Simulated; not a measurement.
# How long does CCSD(T) take for C3H5Sn?

C3H5Sn (SMILES C=C[CH]=[SnH-]) has 9 atoms, and is taken here with a charge of −1 and with spin multiplicity 1. A run at the CCSD(T)/def2-SVPD level (132 basis functions) needed 19 s, on 2 threads of an Intel Xeon Platinum 8375C (Ice Lake). Every run below took under a minute.

Neighbour distances: Sn–C 2.08 Å, C–C 1.37 to 1.43 Å, Sn–H 1.81 Å, C–H 1.09 to 1.10 Å. Single points, run with an electronic-structure code. Settings: core potential. Each one ran with 2 threads of an Intel Xeon Platinum 8375C (Ice Lake).
- PBE0 (def2-TZVPD, 212 functions; also forces): 5.4 s; energy −331.50222 hartree, HOMO–LUMO gap 3.14 eV
- MP2 (def2-TZVPPD, 252 functions; 7 frozen orbitals): 7.8 s; energy −330.69023 hartree, correlation energy −0.84299 hartree
- CCSD(T) (def2-SVPD, 132 functions; 7 frozen orbitals): 19 s; energy −330.33965 hartree, correlation energy −0.62639 hartree

No ratio to PBE0/def2-TZVPD is drawn for MP2/def2-TZVPPD or CCSD(T)/def2-SVPD, since the runs differ in settings.

Another geometry was used too. Neighbour distances: Sn–C 2.07 Å, C–C 1.35 to 1.41 Å, Sn–H 1.86 Å, C–H 1.08 to 1.10 Å. Single point, computed with an electronic-structure code. Settings: def2-SVPD (132 functions); no search from other starts; core potential. r²SCAN-D4 took 1.8 s on 2 threads of an Intel Xeon Platinum 8375C (Ice Lake). Result: energy −331.52026 hartree.

The CCSD(T)/def2-SVPD run was launched with `dft run input.yaml --threads 2 --pin off --max-ram 4350MiB --events-out events.jsonl --progress --plain --runs-dir runs`.

Times are wall-clock times, each measured once on a host shared with other jobs, which makes it rough. The times of the program are those of a development build of December 2026. Unless noted, its times include a search for a lower state from other starts. The results hold for the settings shown, and need not be converged.
